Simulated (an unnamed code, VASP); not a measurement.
Timings for OsSb2: PBE, HSE06 and more

The system is a crystal of composition OsSb2. A run at the HSE06 level (6 atoms, 4×2×4 k mesh) took 1.7 min in the unnamed code, on 4 threads of an Arm Neoverse V1.

Cell: 6 atoms, space group Pnnm, edges of 5.967, 6.723 and 3.242 Å, angles of 90°, 21.68 Å³ per atom. Single points with forces, stress and bands on a path, computed with the unnamed code. Settings: no spin polarisation. Each run used 4 threads of an Arm Neoverse V1.

Method  Basis        k mesh  Gap (eV)  Pressure (GPa)  Largest force (eV/Å)  Wall time  Notes
PBE     PAW, 420 eV  4×4×8   0.33      2.6             0.139                 9.9 s      also fields on a grid
r²SCAN  PAW, 500 eV  4×4×8   0.50      0.0             0.000                 13 s
HSE06   PAW, 420 eV  4×2×4   0.81      −2.8            0.045                 1.7 min
PBE0    PAW, 420 eV  4×2×4   1.45      −2.9            0.063                 1.8 min

No ratio to PBE is drawn for r²SCAN, HSE06 or PBE0, since the runs differ in settings.

Starting cell: 6 atoms, space group Pnnm, edges of 5.965, 6.724 and 3.243 Å, angles of 90°, 21.68 Å³ per atom. Relaxation of cell and atoms, computed with VASP 6.6.1. Settings: plane waves to 660 eV with PAW (Os, Sb); a 6×6×12 k mesh; no spin polarisation; r²SCAN. Result: relaxed volume 21.66 Å³/atom, gap 0.49 eV.

The HSE06 run was launched with:
    dft run input.yaml --threads 4 --pin off --max-ram 5529MiB --backend cpu --events-out ev --progress --plain --runs-dir out

Each time is the wall time of a single run on a host shared with other jobs, which makes it rough. The unnamed code was a development build of December 2026, and later builds may differ in speed. Gaps are read on the k mesh, which can miss the band edges. Results belong to these settings; their convergence is not shown here.
